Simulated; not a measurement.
Zn2O2 at 11 levels of theory: results, times and hardware

Zn2O2 has 4 atoms, and is taken here with a charge of +1 and with spin multiplicity 2. A run at the CCSD(T)/def2-SVP level (90 basis functions) finished in 11 s, on 4 threads of an Arm Neoverse V2, building on an earlier run. Every run below took under a minute.

Neighbour distances: Zn–Zn 2.46 Å, Zn–O 2.21 Å, O–O 1.26 Å. Single points, run with an electronic-structure code. Settings: unrestricted; no search from other starts. Each one ran with 4 threads of an Arm Neoverse V2.

Method      Basis                      Energy (hartree)  Correlation energy (hartree)  Wall time  Notes
BLYP-D4     def2-TZVP (158 functions)  −3709.10981       –                             3.1 s      started from an earlier run
PBE-D4      def2-TZVP (158 functions)  −3708.25615       –                             3.1 s      started from an earlier run; also forces
B97M-V      def2-TZVP (158 functions)  −3708.15937       –                             9.5 s      started from an earlier run
r²SCAN-D4   def2-TZVP (158 functions)  −3708.81791       –                             6.5 s      started from an earlier run
HF          6-31G (72 functions)       −3704.20956       –                             1.1 s
PBE0-D4     def2-TZVP (158 functions)  −3708.26284       –                             4.7 s      started from an earlier run
r²SCAN0-D4  def2-TZVP (158 functions)  −3708.70307       –                             8.5 s      started from an earlier run
ωB97X-V     def2-TZVP (158 functions)  −3708.50982       –                             23 s       started from an earlier run
MP2         def2-TZVP (158 functions)  −3706.26908       −1.25196                      6.0 s      20 frozen orbitals; started from an earlier run
RPA@PBE     def2-TZVP (158 functions)  −3706.61568       −1.71814                      4.5 s      20 frozen orbitals; started from an earlier run
CCSD(T)     def2-SVP (90 functions)    −3705.28116       −0.93750                      11 s       20 frozen orbitals; started from an earlier run

No ratio to PBE-D4/def2-TZVP is drawn for the higher levels, since the runs differ in settings. ⟨S²⟩ of the unrestricted determinant reaches 1.77, against 0.75 for a pure spin state.

The CCSD(T)/def2-SVP run was launched with:
    dft run in.yaml --threads 4 --pin off --events-out ev --progress --plain --max-ram 3916MiB

Each time is the wall time of a single run on a shared host, where other jobs can slow it. The times of the program are those of a development build of December 2026. The results hold for the settings shown, and need not be converged.
